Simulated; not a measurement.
# Timings for PbTe: PBE and r²SCAN

The system is a crystal of composition PbTe. A relaxation of cell and atoms at the r²SCAN level (4 atoms, 4×4×4 k mesh) needed 2.0 min, on 1 thread of a virtual AMD Turin (Zen 5).

Starting cell: 4 atoms, space group Cmcm, edges of 6.676, 6.676 and 4.700 Å, angles of 90°, 90° and 138.5°, 34.71 Å³ per atom. Relaxations of cell and atoms, computed with an electronic-structure code. Settings: a 4×4×4 k mesh; no spin polarisation.
- PBE (plane waves to 420 eV with PAW): 1.7 min on 1 thread of an Intel Xeon Platinum 8259CL (Cascade Lake); relaxed volume 35.50 Å³/atom, gap 1.09 eV
- r²SCAN (plane waves to 500 eV with PAW): 2.0 min on 1 thread of a virtual AMD Turin (Zen 5); relaxed volume 35.05 Å³/atom, gap 1.29 eV

No cost ratio is given, since the runs differ in hardware and settings.

The r²SCAN run was launched with `dft run input.yaml --threads 1 --pin off --max-ram 3072MiB --backend cpu --events-out ev --progress --plain --runs-dir out`.

Times are wall-clock times, each measured once on a shared host, where other jobs can slow it. The program was a development build of December 2026, and later builds may differ in speed. Gaps are read on the k mesh, which can miss the band edges. Results belong to these settings; their convergence is not shown here.
